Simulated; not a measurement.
# SnSi4 at 2 levels of theory: results, times and hardware

The system is a crystal of composition SnSi4. A run at the r²SCAN level (10 atoms, 6×6×6 k mesh) needed 89 s, on 1 thread of an Intel Xeon at 2.5 GHz (Skylake/Cascade Lake).

Cell: 10 atoms, space group I4_1/a, edges of 6.969 Å, angles of 99.7°, 99.7° and 131.7°, 23.07 Å³ per atom. Single points, computed with an electronic-structure code. Settings: a 6×6×6 k mesh; no spin polarisation. Hardware for each run: 1 thread of an Intel Xeon at 2.5 GHz (Skylake/Cascade Lake).

| Method | Basis | Gap (eV) | Pressure (GPa) | Largest force (eV/Å) | Wall time | Notes |
| --- | --- | --- | --- | --- | --- | --- |
| PBE | PAW, 420 eV | 0.71 | – | – | 43 s | started from an earlier run; also analysis of states |
| r²SCAN | PAW, 500 eV | 0.89 | −1.4 | 0.052 | 89 s | also forces and stress |

No ratio is drawn from the two times, since the runs differ in settings.

The r²SCAN run was launched with `dft run input.yaml --threads 1 --pin off --max-ram 2560MiB --backend cpu --events-out ev --progress --plain --runs-dir out`.

Each time is the wall time of a single run on a shared host, where other jobs can slow it. The times of the program are those of a development build of December 2026. Gaps are read on the k mesh, which can miss the band edges. Results belong to these settings; their convergence is not shown here.
